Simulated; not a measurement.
# How long does r²SCAN take for Sn4F3?

The system is a crystal of composition Sn4F3. A run at the r²SCAN level (7 atoms, 10×10×10 k mesh) finished in 79 s, on 1 thread of an Intel Xeon 6975P-C (Granite Rapids). Every run below took under ten minutes.

Starting cell: 7 atoms, space group Immm, edges of 7.610 Å, angles of 155.3°, 112.2° and 73.3°, 24.11 Å³ per atom. Relaxation of cell and atoms, computed with an electronic-structure code. Settings: plane waves to 420 eV with PAW; a 10×10×10 k mesh; no spin polarisation. PBE took 7.3 min on 1 thread of an Intel Xeon 6975P-C (Granite Rapids). Result: relaxed volume 24.12 Å³/atom, no gap.

Another cell: 7 atoms, space group Immm, edges of 7.751 Å, angles of 157.2°, 108.9° and 75.7°, 24.12 Å³ per atom. Single point with forces and stress, run with an electronic-structure code. Settings: plane waves to 500 eV with PAW; a 10×10×10 k mesh; no spin polarisation. r²SCAN took 79 s on 1 thread of an Intel Xeon 6975P-C (Granite Rapids). Result: no gap, pressure −2.0 GPa, largest force 0.301 eV/Å.

The r²SCAN run was launched with `dft run input.yaml --threads 1 --pin off --max-ram 2560MiB --backend cpu --events-out ev --progress --plain --runs-dir out`.

Times are wall-clock times, each measured once on a host shared with other jobs, which makes it rough. The program was a development build of December 2026, and later builds may differ in speed. Results belong to these settings; their convergence is not shown here.
